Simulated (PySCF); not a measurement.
# C8H11P: results and run times by method

C8H11P (SMILES CCc1ccpc(C)c1) has 20 atoms, and is taken here as neutral and with spin multiplicity 1. An NMR calculation at the PBE0/pcSseg-1 level (215 basis functions) needed 37 s in PySCF, on 1 thread of an Arm Neoverse V1. Every run below took under a minute.

Neighbour distances: C–P 1.74 to 1.75 Å, C–C 1.39 to 1.53 Å, C–H 1.10 Å. NMR calculations, run with PySCF 2.14.0 (with in-house routines). Settings: pcSseg-1 (215 functions); density fitting. Each run used 1 thread of an Arm Neoverse V1.

| Method | Mean C shielding (ppm) | Mean H shielding (ppm) | HOMO–LUMO gap (eV) | Wall time | Notes |
| --- | --- | --- | --- | --- | --- |
| PBE0 | 76.6 | 27.41 | 5.45 | 37 s | continuum solvent, chloroform |
| ωB97X-D | 76.1 | 27.64 | 8.79 | 49 s |  |

No ratio is drawn from the two times, since the runs differ in settings.

Each time is the wall time of a single run on a host shared with other jobs, which makes it rough. Results belong to these settings; their convergence is not shown here.
